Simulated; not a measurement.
# How long does CCSD(T) take for CH5BCaGe?

CH5BCaGe has 9 atoms, and is taken here as neutral and with spin multiplicity 1. A run at the CCSD(T)/def2-SVP level (109 basis functions) finished in 16 s, on 2 threads of an Intel Xeon at 2.7 GHz. Every run below took under a minute.

Neighbour distances include: Ca–Ge 2.73 Å, B–Ge 2.04 Å, Ca–C 2.66 Å, Ca–B 2.54 Å. Single points, computed with an electronic-structure code. Each one ran with 2 threads of an Intel Xeon at 2.7 GHz.

| Method | Basis | Energy (hartree) | Correlation energy (hartree) | Wall time | Notes |
| --- | --- | --- | --- | --- | --- |
| MP2 | def2-TZVPP (216 functions) | −2818.31351 | −0.76721 | 10 s | 16 frozen orbitals |
| CCSD(T) | def2-SVP (109 functions) | −2817.79210 | −0.66801 | 16 s | 16 frozen orbitals |

No cost ratio is given, since the runs differ in settings.

The CCSD(T)/def2-SVP run was launched with `dft run input.yaml --threads 2 --pin off --max-ram 4350MiB --events-out events.jsonl --progress --plain --runs-dir runs`.

Each time is the wall time of a single run on a shared host, where other jobs can slow it. The program was a development build of December 2026, and later builds may differ in speed. Unless noted, its times include a search for a lower state from other starts. Results belong to these settings; their convergence is not shown here.
